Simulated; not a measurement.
Timings for C5H3F2N: r²SCAN and PBE0

C5H3F2N (SMILES Fc1ccc(F)nc1) has 11 atoms, and is taken here as neutral and with spin multiplicity 3, which need not be its ground state. A run at the PBE0/def2-SVPD level (190 basis functions) needed 30 s, on 2 threads of an Arm Neoverse V1. Every run below took under a minute.

Neighbour distances: C–F 1.33 to 1.34 Å, C–N 1.31 to 1.34 Å, C–C 1.39 to 1.40 Å, C–H 1.09 Å. Single point, run with an electronic-structure code. Settings: def2-SVPD (190 functions); unrestricted. PBE0 took 30 s on 2 threads of an Arm Neoverse V1. Result: energy −445.83946 hartree.

Another geometry was used too. Neighbour distances: C–F 1.34 Å, C–N 1.31 to 1.32 Å, C–C 1.38 to 1.39 Å, C–H 1.08 Å. Single point, computed with an electronic-structure code. Settings: def2-SVP (127 functions); unrestricted; no search from other starts. r²SCAN-D4 took 4.8 s on 2 threads of an Intel Xeon 6975P-C (Granite Rapids). Result: energy −446.06164 hartree.

The PBE0/def2-SVPD run was launched with:
    dft run input.yaml --threads 2 --pin off --max-ram 4350MiB --events-out events.jsonl --progress --plain --runs-dir runs

Times are wall-clock times, each measured once on a shared host, where other jobs can slow it. The times of the program are those of a development build of December 2026. Unless noted, its times include a search for a lower state from other starts. Results belong to these settings; their convergence is not shown here.
